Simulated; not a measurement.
# What HF and r²SCAN cost for C4H2B

C4H2B (SMILES [C-]#CB=C=C) has 7 atoms, and is taken here with a charge of −1 and with spin multiplicity 1. A run at the r²SCAN-D4/def2-SVPD level (116 basis functions) took 1.9 s, on 2 threads of an Arm Neoverse V1. Every run below took under ten seconds.

Neighbour distances: C–C 1.26 to 1.31 Å, B–C 1.39 to 1.44 Å, C–H 1.10 Å. Single points, run with an electronic-structure code. Hardware for each run: 2 threads of an Arm Neoverse V1.
- r²SCAN-D4 (def2-SVPD, 116 functions; no search from other starts): 1.9 s; energy −178.10911 hartree
- HF (STO-3G, 27 functions): 0.10 s; energy −174.78395 hartree

No ratio is drawn from the two times, since the runs differ in settings.

The r²SCAN-D4/def2-SVPD run was launched with `dft run input.yaml --threads 2 --pin off --max-ram 4350MiB --events-out events.jsonl --progress --plain --runs-dir runs`.

Each time is the wall time of a single run on a host shared with other jobs, which makes it rough. The times of the program are those of a development build of December 2026. Unless noted, its times include a search for a lower state from other starts. The results hold for the settings shown, and need not be converged.
